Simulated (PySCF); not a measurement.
# C7H4FNS at 2 levels of theory: results, times and hardware

C7H4FNS (SMILES Fc1nsc2ccccc12) has 14 atoms, and is taken here as neutral and with spin multiplicity 1. An NMR calculation at the BHandHLYP/pcSseg-1 level (197 basis functions) needed 42 s in PySCF, on 1 thread of an Intel Xeon at 2.7 GHz.

Neighbour distances include: N–S 1.64 Å, C–S 1.74 Å, C–F 1.33 Å, C–N 1.29 Å. NMR calculations, run with PySCF 2.14.0 (with in-house routines). Settings: density fitting. Each run used 1 thread of an Intel Xeon at 2.7 GHz.

| Method | Basis | Mean C shielding (ppm) | Mean H shielding (ppm) | HOMO–LUMO gap (eV) | Wall time | Notes |
| --- | --- | --- | --- | --- | --- | --- |
| PBE | pcSseg-0 (102 functions) | 50.3 | 25.40 | 3.71 | 27 s | also field gradients and a triplet excitation |
| BHandHLYP | pcSseg-1 (197 functions) | 44.1 | 23.87 | 7.13 | 42 s |  |

No cost ratio is given, since the runs differ in settings.

Each time is the wall time of a single run on a shared host, where other jobs can slow it. Results belong to these settings; their convergence is not shown here.
